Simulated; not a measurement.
# What PBE and CCSD(T) cost for Pd2H4

Pd2H4 has 6 atoms, and is taken here with a charge of −1 and with spin multiplicity 2. A run at the CCSD(T)/def2-TZVPD level (116 basis functions) took 2.6 min, on 4 threads of an Arm Neoverse V1, building on an earlier run.

Neighbour distances: Pd–Pd 2.72 Å, Pd–H 1.64 to 1.79 Å. Single points, computed with an electronic-structure code. Settings: def2-TZVPD (116 functions); unrestricted; core potential. Hardware for each run: 4 threads of an Arm Neoverse V1.

| Method | Energy (hartree) | Correlation energy (hartree) | Wall time | Notes |
| --- | --- | --- | --- | --- |
| PBE-D4 | −258.28838 | – | 2.3 s | no search from other starts; started from an earlier run |
| r²SCAN-D4 | −258.32932 | – | 6.5 s | no search from other starts; started from an earlier run |
| PBE0-D4 | −258.20530 | – | 5.5 s |  |
| CCSD(T) | −257.41119 | −1.08952 | 2.6 min | no frozen orbitals; no search from other starts; started from an earlier run |

No ratio to PBE-D4 is drawn for r²SCAN-D4, PBE0-D4 or CCSD(T), because of different settings or a start from an earlier run. The highest filled level lies above zero in at least one run, where the extra charge is then held only by the finite basis. ⟨S²⟩ of the unrestricted determinant reaches 1.44, against 0.75 for a pure spin state. The T1 diagnostic reaches 0.060, so coupled cluster is less dependable here than usual.

The CCSD(T) run was launched with `dft run in.yaml --threads 4 --pin off --events-out ev --progress --plain --max-ram 3916MiB`.

Times are wall-clock times, each measured once on a host shared with other jobs, which makes it rough. The program was a development build of December 2026, and later builds may differ in speed. Unless noted, its times include a search for a lower state from other starts. The results hold for the settings shown, and need not be converged.
